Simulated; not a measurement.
C10H20GeO2 at 7 levels of theory: results, times and hardware

C10H20GeO2 has 33 atoms, and is taken here as neutral and with spin multiplicity 1. A run at the RPA@PBE/def2-SVP level (300 basis functions) finished in 28 s, on 4 threads of an Arm Neoverse V2, building on an earlier run. Every run below took under a minute.

Neighbour distances include: Ge–O 1.78 to 1.79 Å, Ge–C 1.93 to 1.94 Å, C–O 1.42 to 1.43 Å, C–C 1.34 to 1.52 Å. Single points, run with an electronic-structure code. Settings: no search from other starts. Hardware for each run: 4 threads of an Arm Neoverse V2.

Method     Basis                      Energy (hartree)  Correlation energy (hartree)  HOMO–LUMO gap (eV)  Dipole (D)  Wall time  Notes
PBE-D4     def2-SVP (300 functions)   −2618.90092       –                             4.26                –           6.0 s      started from an earlier run
r²SCAN-D4  def2-TZVP (540 functions)  −2620.45033       –                             4.72                1.94        27 s       started from an earlier run; also forces
HF         6-31G (175 functions)      −2614.87747       –                             13.67               –           3.5 s
B3LYP-D4   6-31G (175 functions)      −2620.18427       –                             6.28                –           6.5 s
PBE0-D4    def2-SVP (300 functions)   −2619.02427       –                             6.77                –           14 s       started from an earlier run
MP2        def2-SVP (300 functions)   −2616.75172       −1.99092                      –                   –           18 s       21 frozen orbitals; started from an earlier run
RPA@PBE    def2-SVP (300 functions)   −2617.83877       −3.19873                      –                   –           28 s       21 frozen orbitals; started from an earlier run

With matching settings and hardware, B3LYP-D4/6-31G took about 1.9 times as long as HF/6-31G. No ratio to HF/6-31G is drawn for PBE0-D4/def2-SVP, MP2/def2-SVP or RPA@PBE/def2-SVP, since the runs differ in settings.

The RPA@PBE/def2-SVP run was launched with:
    dft run in.yaml --threads 4 --pin off --events-out ev --progress --plain --max-ram 6963MiB

Times are wall-clock times, each measured once on a host shared with other jobs, which makes it rough. The program was a development build of December 2026, and later builds may differ in speed. Results belong to these settings; their convergence is not shown here.
